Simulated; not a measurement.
# The cost of calculations on CH6B2N

CH6B2N has 10 atoms, and is taken here with a charge of +1 and with spin multiplicity 1. A run at the r²SCAN-D4/def2-SVP level (86 basis functions) finished in 0.64 s, on 2 threads of an Intel Xeon 6975P-C (Granite Rapids). Every run below took under ten seconds.

Neighbour distances include: B–N 1.52 Å, B–C 1.55 Å, B–B 1.95 Å, N–H 1.02 Å. Single points, computed with an electronic-structure code. Each run used 2 threads of an Intel Xeon 6975P-C (Granite Rapids).

| Method | Basis | Energy (hartree) | HOMO–LUMO gap (eV) | Wall time | Notes |
| --- | --- | --- | --- | --- | --- |
| r²SCAN-D4 | def2-SVP (86 functions) | −145.70113 | 4.51 | 0.64 s | no search from other starts |
| HF | STO-3G (26 functions) | −143.22821 | – | 0.08 s |  |

No cost ratio is given, since the runs differ in settings.

The r²SCAN-D4/def2-SVP run was launched with `dft run input.yaml --threads 2 --pin off --max-ram 4350MiB --events-out events.jsonl --progress --plain --runs-dir runs`.

Each time is the wall time of a single run on a host shared with other jobs, which makes it rough. The times of the program are those of a development build of December 2026. Unless noted, its times include a search for a lower state from other starts. Results belong to these settings; their convergence is not shown here.
